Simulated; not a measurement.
How long does MP2 take for Ti2Se4?

Ti2Se4 has 6 atoms, and is taken here as neutral and with spin multiplicity 5, which need not be its ground state. A run at the MP2/def2-TZVP level (282 basis functions) finished in 80 s, on 4 threads of an Intel Xeon Platinum 8488C (Sapphire Rapids), building on an earlier run. Every run below took under five minutes.

Neighbour distances: Se–Se 2.32 Å, Ti–Se 2.37 to 2.85 Å, Ti–Ti 2.50 Å. Single points, run with an electronic-structure code. Settings: def2-TZVP (282 functions); unrestricted; no search from other starts; started from an earlier run. Hardware for each run: 4 threads of an Intel Xeon Platinum 8488C (Sapphire Rapids).

Method      Energy (hartree)  Correlation energy (hartree)  Wall time  Notes
PBE-D4      −11303.50843      –                             12 s
r²SCAN-D4   −11305.26410      –                             61 s
HF          −11296.41395      –                             75 s
PBE0-D4     −11303.81580      –                             48 s
r²SCANh-D4  −11305.21859      –                             93 s
B2PLYP      −11303.45614      –                             66 s       46 frozen orbitals
MP2         −11298.09733      −1.68338                      80 s       46 frozen orbitals

No ratio to PBE-D4 is drawn for the higher levels, because of a start from an earlier run.

The MP2 run was launched with:
    dft run in.yaml --threads 4 --pin off --events-out ev --progress --plain --max-ram 8704MiB

Times are wall-clock times, each measured once on a host shared with other jobs, which makes it rough. The program was a development build of December 2026, and later builds may differ in speed. Results belong to these settings; their convergence is not shown here.
